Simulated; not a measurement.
How long does PBE0 take for C3H8Ge?

C3H8Ge has 12 atoms, and is taken here with a charge of −1 and with spin multiplicity 2. A run at the PBE0-D4/def2-TZVPD level (237 basis functions) needed 26 s, on 4 threads of an Intel Xeon at 2.5 GHz, building on an earlier run. Every run below took under a minute.

Neighbour distances: Ge–C 1.94 to 1.96 Å, C–C 1.34 Å, Ge–H 1.54 Å, C–H 1.10 Å. Single points, computed with an electronic-structure code. Settings: def2-TZVPD (237 functions); unrestricted; no search from other starts; started from an earlier run. Each run used 4 threads of an Intel Xeon at 2.5 GHz.

Method     Energy (hartree)  Wall time
PBE-D4     −2195.63482       19 s
r²SCAN-D4  −2196.02750       30 s
PBE0-D4    −2195.70244       26 s

No ratio to PBE-D4 is drawn for r²SCAN-D4 or PBE0-D4, because of a start from an earlier run. The highest filled level lies above zero in at least one run, where the extra charge is then held only by the finite basis.

The PBE0-D4 run was launched with:
    dft run in.yaml --threads 4 --pin off --events-out ev --progress --plain --max-ram 3916MiB

Times are wall-clock times, each measured once on a shared host, where other jobs can slow it. The program was a development build of December 2026, and later builds may differ in speed. Results belong to these settings; their convergence is not shown here.
